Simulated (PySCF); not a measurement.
# SiBr6: results and run times by method

SiBr6 (SMILES Br[Si-2](Br)(Br)(Br)(Br)Br) has 7 atoms, and is taken here with a charge of −2 and with spin multiplicity 1. An NMR calculation at the PBE0/pcSseg-1 level (270 basis functions) finished in 65 s in PySCF, on 1 thread of an AMD EPYC 9R45 (Zen 5). Every run below took under five minutes.

Neighbour distances: Si–Br 2.44 Å. NMR calculations, run with PySCF 2.14.0 (with in-house routines). Settings: pcSseg-1 (270 functions); density fitting. Hardware for each run: 1 thread of an AMD EPYC 9R45 (Zen 5).

| Method | HOMO–LUMO gap (eV) | Wall time | Notes |
| --- | --- | --- | --- |
| KT2 | 2.41 | 45 s |  |
| PBE0 | 4.44 | 65 s | also field gradients, a triplet excitation and fields on a grid |

No ratio is drawn from the two times, since the runs differ in settings.

Each time is the wall time of a single run on a host shared with other jobs, which makes it rough. Results belong to these settings; their convergence is not shown here.
